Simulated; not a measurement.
# C15H12N2Se3 at 3 levels of theory: results, times and hardware

C15H12N2Se3 (SMILES CN(C)c1ccc(-c2ccc(-c3ccc(C#N)[se]3)[se]2)[se]1) has 32 atoms, and is taken here as neutral and with spin multiplicity 3, which need not be its ground state. A run at the PBE0-D4/def2-TZVP level (743 basis functions) took 20 s, on one NVIDIA H100 GPU and 2 threads of an AMD EPYC 7R13 (Zen 3). Every run below took under a minute.

Neighbour distances: C–Se 1.89 to 1.90 Å, C–N 1.17 to 1.45 Å, C–C 1.39 to 1.43 Å, C–H 1.09 to 1.11 Å. Single points, run with an electronic-structure code. Settings: unrestricted; no search from other starts. Hardware for each run: one NVIDIA H100 GPU and 2 threads of an AMD EPYC 7R13 (Zen 3).

| Method | Basis | Energy (hartree) | Dipole (D) | Wall time | Notes |
| --- | --- | --- | --- | --- | --- |
| PBE-D4 | def2-TZVP (743 functions) | −7891.24767 | – | 19 s | density fitting; started from an earlier run |
| PBE0-D4 | def2-TZVP (743 functions) | −7891.49685 | – | 20 s | density fitting |
| r²SCAN50 | 6-31G* (358 functions) | −7891.33683 | 13.04 | 34 s | also forces |

No ratio to PBE-D4/def2-TZVP is drawn for PBE0-D4/def2-TZVP or r²SCAN50/6-31G*, since the runs differ in settings. ⟨S²⟩ of the unrestricted determinant reaches 2.17, against 2.00 for a pure spin state. A busy host probably lengthened the runs of PBE-D4/def2-TZVP and PBE0-D4/def2-TZVP.

The PBE0-D4/def2-TZVP run was launched with `dft run in.yaml --threads 2 --pin off --events-out ev --progress --plain --max-ram 32768MiB --backend cuda --devices 0, --max-vram 18GiB`.

Times are wall-clock times, each measured once on a host shared with other jobs, which makes it rough. Other jobs may have used the GPU too. The times of the program are those of a development build of December 2026. Results belong to these settings; their convergence is not shown here.
